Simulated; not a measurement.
# Timings for Ti4: PBE, MP2 and more

Ti4 has 4 atoms, and is taken here with a charge of +1 and with spin multiplicity 4, which need not be its ground state. A run at the MP2/def2-TZVP level (180 basis functions) needed 49 s, on 4 threads of an Arm Neoverse V2, building on an earlier run. Every run below took under a minute.

Neighbour distances: Ti–Ti 2.46 to 2.49 Å. Single points, run with an electronic-structure code. Settings: def2-TZVP (180 functions); unrestricted; no search from other starts; started from an earlier run. Each one ran with 4 threads of an Arm Neoverse V2.

| Method | Energy (hartree) | Correlation energy (hartree) | Wall time | Notes |
| --- | --- | --- | --- | --- |
| PBE-D4 | −3396.62079 | – | 8.5 s |  |
| revPBE-D4 | −3397.11162 | – | 9.5 s |  |
| r²SCAN-D4 | −3397.32193 | – | 49 s |  |
| HF | −3393.22731 | – | 31 s |  |
| PBE0-D4 | −3396.58785 | – | 27 s |  |
| MP2 | −3394.36196 | −1.13465 | 49 s | 20 frozen orbitals |

No ratio to PBE-D4 is drawn for r²SCAN-D4, PBE0-D4 or MP2, because of a start from an earlier run. ⟨S²⟩ of the unrestricted determinant reaches 8.07, against 3.75 for a pure spin state.

The MP2 run was launched with `dft run in.yaml --threads 4 --pin off --events-out ev --progress --plain --max-ram 4787MiB`.

Each time is the wall time of a single run on a shared host, where other jobs can slow it. The times of the program are those of a development build of December 2026. Results belong to these settings; their convergence is not shown here.
